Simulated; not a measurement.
# What HF and r²SCAN cost for GaBH2O

GaBH2O has 5 atoms, and is taken here as neutral and with spin multiplicity 1. A run at the r²SCAN-D4/def2-SVP level (70 basis functions) finished in 0.70 s, on 1 thread of an Intel Xeon 6975P-C (Granite Rapids). Every run below took under ten seconds.

Neighbour distances: B–O 1.23 Å, O–H 0.97 Å. No bond of normal length joins BHO, Ga and H, which come within 1.76 Å. Single points, computed with an electronic-structure code. Hardware for each run: 1 thread of an Intel Xeon 6975P-C (Granite Rapids).

| Method | Basis | Energy (hartree) | HOMO–LUMO gap (eV) | Wall time | Notes |
| --- | --- | --- | --- | --- | --- |
| r²SCAN-D4 | def2-SVP (70 functions) | −2025.65314 | 2.94 | 0.70 s | no search from other starts |
| HF | STO-3G (30 functions) | −2000.01892 | – | 0.36 s |  |

No cost ratio is given, since the runs differ in settings.

The r²SCAN-D4/def2-SVP run was launched with `dft run input.yaml --threads 1 --pin off --max-ram 2610MiB --events-out events.jsonl --progress --plain --runs-dir runs`.

Times are wall-clock times, each measured once on a host shared with other jobs, which makes it rough. The times of the program are those of a development build of December 2026. Unless noted, its times include a search for a lower state from other starts. Results belong to these settings; their convergence is not shown here.
